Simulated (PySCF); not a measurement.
# What WP04 and PBE0 cost for C4H5FO2

C4H5FO2 (SMILES CCOC(F)=C=O) has 12 atoms, and is taken here as neutral and with spin multiplicity 1. An NMR calculation at the PBE0/pcseg-1 level (123 basis functions) took 6.2 s in PySCF, on 1 thread of an AMD EPYC 9R14 (Zen 4).

Neighbour distances: C–F 1.37 Å, C–O 1.17 to 1.44 Å, C–C 1.31 to 1.52 Å, C–H 1.09 to 1.10 Å. NMR calculations, run with PySCF 2.14.0 (with in-house routines). Settings: density fitting.
- PBE0 (pcseg-1, 123 functions): 6.2 s on 1 thread of an AMD EPYC 9R14 (Zen 4); mean C shielding 60.4 ppm, mean H shielding 29.16 ppm, HOMO–LUMO gap 4.58 eV
- WP04 (pcSseg-1, 144 functions): 6.4 s on 1 thread of an AMD EPYC 9B45 (Zen 5); mean C shielding 34.9 ppm, mean H shielding 29.37 ppm, HOMO–LUMO gap 3.49 eV

No ratio is drawn from the two times, since the runs differ in hardware and settings.

Times are wall-clock times, each measured once on a host shared with other jobs, which makes it rough. The results hold for the settings shown, and need not be converged.
